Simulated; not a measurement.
# Zr3Ga2: results and run times by method

The system is a crystal of composition Zr3Ga2. A relaxation of cell and atoms at the r²SCAN level (10 atoms, 6×6×10 k mesh) needed 2.9 min, on 4 threads of an Intel Xeon 6975P-C (Granite Rapids). Every run below took under ten minutes.

Starting cell: 10 atoms, space group P4/mbm, edges of 7.349, 7.349 and 3.692 Å, angles of 90°, 19.94 Å³ per atom. Relaxations of cell and atoms, computed with an electronic-structure code. Settings: a 6×6×10 k mesh; no spin polarisation.
- PBE (plane waves to 420 eV with PAW): 8.5 min on 1 thread of an Intel Xeon Platinum 8259CL (Cascade Lake); relaxed volume 20.07 Å³/atom, no gap
- r²SCAN (plane waves to 500 eV with PAW; also fields on a grid): 2.9 min on 4 threads of an Intel Xeon 6975P-C (Granite Rapids); relaxed volume 19.91 Å³/atom, no gap

No ratio is drawn from the two times, since the runs differ in hardware and settings.

The r²SCAN run was launched with `dft run input.yaml --threads 4 --pin off --max-ram 10240MiB --backend cpu --events-out ev --progress --plain --runs-dir out`.

Times are wall-clock times, each measured once on a host shared with other jobs, which makes it rough. The program was a development build of December 2026, and later builds may differ in speed. Results belong to these settings; their convergence is not shown here.
